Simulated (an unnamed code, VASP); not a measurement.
# What PBEsol and r²SCAN cost for Si7C

The system is a periodic cell of composition Si7C. A run at the r²SCAN level (64 atoms, 1×1×1 shifted k mesh) finished in 29 min in VASP, with 1 MPI rank on an Intel Xeon 6975P-C (Granite Rapids).

Cell: 64 atoms, space group P1, edges of 10.322 Å, angles of 90°, 17.18 Å³ per atom. Single points with forces and stress, run with VASP 6.6.1. Settings: plane waves to 520 eV with PAW (C, Si); a 1×1×1 shifted k mesh; no spin polarisation; symmetry off.

| Method | Gap (eV) | Pressure (GPa) | Largest force (eV/Å) | Wall time | Hardware | Notes |
| --- | --- | --- | --- | --- | --- | --- |
| PBEsol | 0.24 | 0.1 | 0.285 | 24 min | 1 MPI rank, Intel Xeon Platinum 8259CL (Cascade Lake) |  |
| r²SCAN | 0.46 | 0.6 | 0.677 | 29 min | 1 MPI rank, Intel Xeon 6975P-C (Granite Rapids) | also fields on a grid |

No cost ratio is given, since the runs differ in hardware and settings. The gap is 0.22 eV wider with r²SCAN than with PBEsol. The time of r²SCAN includes a first step with PBE, which took 8.9 min.

The cell is the same as above. Single point with forces, populations and analysis of states, run with the unnamed code. Settings: plane waves to 500 eV with PAW; a 1×1×1 shifted k mesh; no spin polarisation; symmetry off. r²SCAN result: gap 0.55 eV, largest force 0.426 eV/Å.

Each step of the r²SCAN (VASP) run was launched with `mpirun -np 1 vasp_std > vasp.out`.

Times are wall-clock times, each measured once on a host shared with other jobs, which makes it rough. Gaps are read on the k mesh, which can miss the band edges. Results belong to these settings; their convergence is not shown here.
